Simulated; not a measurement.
# Timings for C2H2AlClO: BLYP, CCSD(T) and more

C2H2AlClO has 7 atoms, and is taken here as neutral and with spin multiplicity 1. A run at the CCSD(T)/def2-TZVPP level (205 basis functions) took 66 s, on 2 threads of an Arm Neoverse V2.

Neighbour distances include: Al–Cl 2.07 Å, Al–O 1.77 Å, Al–C 1.88 to 2.13 Å, C–O 1.37 Å. Single points, computed with an electronic-structure code. Hardware for each run: 2 threads of an Arm Neoverse V2.

| Method | Basis | Energy (hartree) | Correlation energy (hartree) | HOMO–LUMO gap (eV) | Dipole (D) | Wall time | Notes |
| --- | --- | --- | --- | --- | --- | --- | --- |
| BLYP-D4 | def2-TZVPP (205 functions) | −855.39524 | – | 3.65 | – | 2.2 s |  |
| revPBE-D4 | def2-TZVPP (205 functions) | −855.25349 | – | 3.73 | – | 2.1 s |  |
| B97M-V | def2-TZVPP (205 functions) | −855.22608 | – | 4.15 | – | 11 s |  |
| r²SCAN-D4 | def2-TZVPP (205 functions) | −855.28683 | – | 4.18 | 1.04 | 5.5 s | also forces |
| CAM-B3LYP-D4 | def2-TZVPP (205 functions) | −855.37783 | – | 8.07 | – | 3.5 s |  |
| HSE06-D4 | def2-TZVPP (205 functions) | −854.96569 | – | 4.98 | – | 3.2 s |  |
| PBE0-D4 | def2-TZVPP (205 functions) | −854.98699 | – | 5.76 | – | 3.2 s |  |
| PBE-QIDH | def2-TZVPP (205 functions) | −854.78696 | – | – | – | 5.5 s | 13 frozen orbitals |
| MP2 | def2-QZVPP (371 functions) | −854.22311 | −0.86201 | – | – | 15 s | 13 frozen orbitals |
| RPA@PBE | def2-TZVPP (205 functions) | −854.54623 | −1.27019 | – | – | 4.9 s | 13 frozen orbitals |
| CCSD(T) | def2-TZVPP (205 functions) | −854.19797 | −0.86334 | – | – | 66 s | 13 frozen orbitals |

At the same numerical settings on the same kind of machine, PBE-QIDH/def2-TZVPP took about 2.5 times as long as BLYP-D4/def2-TZVPP, RPA@PBE/def2-TZVPP about 2.2 times and CCSD(T)/def2-TZVPP about 30 times. No ratio to BLYP-D4/def2-TZVPP is drawn for r²SCAN-D4/def2-TZVPP or MP2/def2-QZVPP, since the runs differ in settings.

Neighbour distances at the start include: Al–Cl 2.09 Å, Al–O 1.82 Å, Al–C 1.90 to 2.16 Å, C–O 1.38 Å. Geometry optimisations, computed with an electronic-structure code.

| Method | Basis | Energy (hartree) | Dipole (D) | Wall time | Hardware |
| --- | --- | --- | --- | --- | --- |
| r²SCAN-D4 | def2-SVP (88 functions) | −854.86218 | 1.07 | 58 s | 1 thread, Arm Neoverse V2 |
| PBE0-D4 | def2-TZVP (179 functions) | −854.98604 | 1.13 | 33 s | 2 threads, Arm Neoverse V2 |

No cost ratio is given, since the runs differ in hardware and settings.

The CCSD(T)/def2-TZVPP run was launched with `dft run in.yaml --threads 2 --pin off --events-out ev --progress --plain --max-ram 4352MiB`.

Each time is the wall time of a single run on a host shared with other jobs, which makes it rough. The program was a development build of December 2026, and later builds may differ in speed. Unless noted, its times include a search for a lower state from other starts. The results hold for the settings shown, and need not be converged.
